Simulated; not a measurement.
# Timings for Al3H: PBE, CCSDT(Q) and more

Al3H has 4 atoms, and is taken here as neutral and with spin multiplicity 3, which need not be its ground state. A run at the CCSDT(Q)/cc-pVTZ level (116 basis functions) needed 25 s, on one NVIDIA H100 GPU and 2 threads of an AMD EPYC 7R13 (Zen 3). Every run below took under a minute.

Neighbour distances: Al–Al 2.39 to 2.55 Å, Al–H 1.60 Å. Single points, computed with an electronic-structure code. Settings: cc-pVTZ (116 functions); unrestricted.

| Method | Energy (hartree) | Correlation energy (hartree) | Wall time | Hardware | Notes |
| --- | --- | --- | --- | --- | --- |
| PBE | −727.43173 | – | 6.0 s | 1 × NVIDIA H100 + 2 threads, AMD EPYC 7R13 (Zen 3) |  |
| r²SCAN | −727.75437 | – | 5.5 s | 1 × NVIDIA H100 + 2 threads, AMD EPYC 7R13 (Zen 3) |  |
| HF | −726.28400 | – | 14 s | 1 thread, AMD EPYC 7R13 (Zen 3) |  |
| B3LYP | −727.89062 | – | 4.6 s | 1 × NVIDIA H100 + 2 threads, AMD EPYC 7R13 (Zen 3) |  |
| PBE0 | −727.49641 | – | 2.5 s | 1 × NVIDIA H100 + 2 threads, AMD EPYC 7R13 (Zen 3) |  |
| ωB97M-V | −727.77492 | – | 4.8 s | 1 × NVIDIA H100 + 2 threads, AMD EPYC 7R13 (Zen 3) |  |
| B2PLYP | −727.47732 | – | 4.1 s | 1 × NVIDIA H100 + 2 threads, AMD EPYC 7R13 (Zen 3) | 15 frozen orbitals |
| RPA@PBE | −726.65310 | −0.39836 | 9.0 s | 1 × NVIDIA H100 + 2 threads, AMD EPYC 7R13 (Zen 3) | 15 frozen orbitals |
| CCSD(T) | −726.51992 | −0.23591 | 9.0 s | 1 × NVIDIA H100 + 2 threads, AMD EPYC 7R13 (Zen 3) | 15 frozen orbitals |
| CCSDT(Q) | −726.52372 | −0.23971 | 25 s | 1 × NVIDIA H100 + 2 threads, AMD EPYC 7R13 (Zen 3) | 15 frozen orbitals |

No ratio to PBE is drawn for the higher levels, because of searches for a lower state. ⟨S²⟩ of the unrestricted determinant reaches 2.20, against 2.00 for a pure spin state. CCSDT(Q) lies 3.80 millihartree below CCSD(T). The T1 diagnostic reaches 0.058, so coupled cluster is less dependable here than usual.

Another geometry was used too. Neighbour distances: Al–Al 2.58 to 2.63 Å, Al–H 1.62 Å. Single points, computed with an electronic-structure code. Settings: def2-TZVP (117 functions); unrestricted; no search from other starts; started from an earlier run. Each run used 4 threads of an Intel Xeon 6975P-C (Granite Rapids).

| Method | Energy (hartree) | Correlation energy (hartree) | Wall time | Notes |
| --- | --- | --- | --- | --- |
| PBE-D4 | −727.43597 | – | 0.75 s |  |
| MP2 | −726.45047 | −0.17410 | 0.80 s | 15 frozen orbitals |

No ratio is drawn from the two times, because of a start from an earlier run. ⟨S²⟩ of the unrestricted determinant reaches 2.31, against 2.00 for a pure spin state.

The CCSDT(Q)/cc-pVTZ run was launched with `dft run in.yaml --threads 2 --pin off --events-out ev --progress --plain --max-ram 24576MiB --backend cuda --devices 0, --max-vram 18GiB`.

Each time is the wall time of a single run on a shared host, where other jobs can slow it. Other jobs may have used the GPU too. The times of the program are those of a development build of December 2026. Unless noted, its times include a search for a lower state from other starts. The results hold for the settings shown, and need not be converged.
